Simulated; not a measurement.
How long does r²SCAN take for NaSiNH3Br?

NaSiNH3Br has 7 atoms, and is taken here as neutral and with spin multiplicity 1. A run at the r²SCAN-D4/def2-SVP level (94 basis functions) finished in 3.9 s, on 1 thread of an Arm Neoverse V1. Every run below took under ten seconds.

Neighbour distances include: Si–Br 2.23 Å, Na–Br 3.14 Å, Na–Si 3.18 Å, Si–N 1.61 Å. Single points, run with an electronic-structure code. Each one ran with 1 thread of an Arm Neoverse V1.

Method     Basis                    Energy (hartree)  Wall time  Notes
r²SCAN-D4  def2-SVP (94 functions)  −3081.87899       3.9 s      no search from other starts
HF         STO-3G (44 functions)    −3045.47882       0.30 s

No ratio is drawn from the two times, since the runs differ in settings.

The r²SCAN-D4/def2-SVP run was launched with:
    dft run input.yaml --threads 1 --pin off --max-ram 2610MiB --events-out events.jsonl --progress --plain --runs-dir runs

Times are wall-clock times, each measured once on a host shared with other jobs, which makes it rough. The program was a development build of December 2026, and later builds may differ in speed. Unless noted, its times include a search for a lower state from other starts. The results hold for the settings shown, and need not be converged.
